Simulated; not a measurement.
The cost of calculations on MoZn16Si15P32

The system is a supercell of composition MoZn16Si15P32 with a charge of +1 per cell. A run at the HSE06 level (64 atoms, 1×1×1 shifted k mesh) finished in 58 s, on one NVIDIA GB300 GPU and 8 threads of an Arm Neoverse V2. Every run below took under a minute.

Cell: 64 atoms, edges of 10.705, 10.705 and 10.445 Å, angles of 90°, 18.70 Å³ per atom. Single point with forces, populations and analysis of states, run with an electronic-structure code. Settings: plane waves to 420 eV with PAW; a 1×1×1 shifted k mesh; spin-polarised; symmetry off. HSE06 took 58 s on one NVIDIA GB300 GPU and 8 threads of an Arm Neoverse V2. Result: largest force 0.364 eV/Å.

At one k point in this cell, the results of HSE06 may be off.

Starting cell: 64 atoms, edges of 10.705, 10.705 and 10.445 Å, angles of 90°, 18.70 Å³ per atom. Its atoms' positions may differ from those above. Relaxation of the atoms, computed with an electronic-structure code. Further output: populations. Settings: plane waves to 420 eV with PAW; a 1×1×1 shifted k mesh; spin-polarised; symmetry off. PBEsol took 14 s on one NVIDIA GB300 GPU and 8 threads of an Arm Neoverse V2. Result: gap 0.38 eV, net moment 1.00 μB.

The HSE06 run was launched with:
    dft run in.yaml --threads 8 --pin off --max-ram 118750MiB --runs-dir r --events-out ev --progress --plain --backend cuda --devices 0,

Each time is the wall time of a single run on a shared host, where other jobs can slow it. Other jobs may have used the GPU too. The program was a development build of December 2026, and later builds may differ in speed. With spin, its times can include a search for a lower state. Gaps lie between the cell's highest filled and lowest empty level on the k mesh. Results belong to these settings; their convergence is not shown here.
